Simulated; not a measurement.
# In11As12H32 at 3 levels of theory: results, times and hardware

In11As12H32 has 55 atoms, and is taken here as neutral and with spin multiplicity 2. A run at the PBE0-D4/def2-TZVP level (1318 basis functions) finished in 48 s, on one NVIDIA H100 GPU and 11 threads of an AMD EPYC 7R13 (Zen 3). Every run below took under a minute.

Neighbour distances: In–As 2.60 to 2.77 Å, In–H 1.71 to 1.74 Å, As–H 1.51 to 1.52 Å. Single points, computed with an electronic-structure code. Settings: def2-TZVP (1318 functions); unrestricted; no search from other starts; density fitting; core potential. Each run used one NVIDIA H100 GPU and 11 threads of an AMD EPYC 7R13 (Zen 3).
- PBE-D4 (started from an earlier run): 18 s; energy −28937.72970 hartree
- PBE0-D4: 48 s; energy −28938.53990 hartree
- r²SCANh-D4 (started from an earlier run): 50 s; energy −28942.20984 hartree

No ratio to PBE-D4 is drawn for PBE0-D4 or r²SCANh-D4, because of different settings or a start from an earlier run.

The PBE0-D4 run was launched with `dft run in.yaml --threads 11 --pin off --events-out ev --progress --plain --max-ram 174080MiB --backend cuda --devices 0, --max-vram 75GiB`.

Each time is the wall time of a single run on a shared host, where other jobs can slow it. The times of the program are those of a development build of December 2026. The results hold for the settings shown, and need not be converged.
